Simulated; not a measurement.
# What HF and MRCISD+Q cost for CH5FGeO

CH5FGeO (SMILES [OH][GeH2][CH2]F) has 9 atoms, and is taken here as neutral and with spin multiplicity 1. A run at the MRCISD+Q(8,6)/pcseg-0 level (59 basis functions) needed 6.0 s, on 1 thread of an Arm Neoverse V1. Every run below took under a minute.

Neighbour distances include: Ge–O 1.78 Å, Ge–C 1.97 Å, C–F 1.39 Å, Ge–H 1.53 to 1.54 Å. Single points, computed with an electronic-structure code. Each run used 1 thread of an Arm Neoverse V1.

| Method | Basis | Energy (hartree) | Correlation energy (hartree) | HOMO–LUMO gap (eV) | Dipole (D) | Wall time | Notes |
| --- | --- | --- | --- | --- | --- | --- | --- |
| HF | def2-SVP (99 functions) | −2290.01166 | – | 15.63 | 1.66 | 6.3 s | also forces |
| B3LYP | 6-31G* (90 functions) | −2292.93137 | – | 7.68 | 1.36 | 14 s | also forces |
| PBE0 | def2-SVP (99 functions) | −2292.26553 | – | 8.54 | 1.28 | 14 s | also forces |
| MP2 | def2-SVPD (144 functions) | −2290.81370 | −0.78069 | – | – | 40 s | 12 frozen orbitals; also forces |
| MRCISD+Q(8,6) | pcseg-0 (59 functions) | −2287.56501 | – | – | – | 6.0 s | frozen core; no search from other starts; density fitting |
| CCSDT | ANO-RCC-MB (38 functions) | −2312.31684 | −0.18262 | – | – | 53 s | no frozen orbitals; density fitting; scalar-relativistic; also forces |

With matching settings and hardware, PBE0/def2-SVP took about 2.1 times as long as HF/def2-SVP. No ratio to HF/def2-SVP is drawn for the other higher levels, since the runs differ in settings.

The MRCISD+Q(8,6)/pcseg-0 run was launched with `dft run run.yaml --threads 1 --pin off --max-ram 2610MiB --events-out events.jsonl --progress --plain --runs-dir runs`.

Times are wall-clock times, each measured once on a shared host, where other jobs can slow it. The program was a development build of December 2026, and later builds may differ in speed. Unless noted, its times include a search for a lower state from other starts. The results hold for the settings shown, and need not be converged.
